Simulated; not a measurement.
# Timings for In3Sb2: PBE, CCSD(T) and more

In3Sb2 has 5 atoms, and is taken here with a charge of +1 and with spin multiplicity 1. A run at the CCSD(T)/def2-SVP level (130 basis functions) needed 62 s, on 4 threads of an Arm Neoverse V1, building on an earlier run. Every run below took under five minutes.

Neighbour distances: Sb–Sb 2.64 Å, In–Sb 2.98 to 3.40 Å, In–In 3.23 Å. Single points, run with an electronic-structure code. Settings: no search from other starts; core potential; started from an earlier run. Hardware for each run: 4 threads of an Arm Neoverse V1.

| Method | Basis | Energy (hartree) | Correlation energy (hartree) | HOMO–LUMO gap (eV) | Wall time | Notes |
| --- | --- | --- | --- | --- | --- | --- |
| PBE-D4 | def2-TZVP (250 functions) | −1050.88863 | – | 0.85 | 5.5 s | also forces |
| revPBE-D4 | def2-TZVP (250 functions) | −1051.13894 | – | 0.87 | 4.3 s |  |
| r²SCAN-D4 | def2-TZVP (250 functions) | −1051.25445 | – | 1.01 | 9.5 s |  |
| B3LYP-D4 | def2-TZVP (250 functions) | −1051.24283 | – | 1.79 | 10 s |  |
| PBE0-D4 | def2-TZVP (250 functions) | −1050.88223 | – | 2.08 | 11 s |  |
| PBE-QIDH | def2-TZVP (250 functions) | −1049.84438 | – | – | 16 s | 20 frozen orbitals |
| MP2 | def2-TZVP (250 functions) | −1047.60395 | −1.51578 | – | 14 s | 20 frozen orbitals |
| CCSD(T) | def2-SVP (130 functions) | −1046.56268 | −0.50209 | – | 62 s | 20 frozen orbitals |

No ratio to PBE-D4/def2-TZVP is drawn for the higher levels, since the runs differ in settings.

The CCSD(T)/def2-SVP run was launched with `dft run in.yaml --threads 4 --pin off --events-out ev --progress --plain --max-ram 4787MiB`.

Times are wall-clock times, each measured once on a host shared with other jobs, which makes it rough. The times of the program are those of a development build of December 2026. The results hold for the settings shown, and need not be converged.
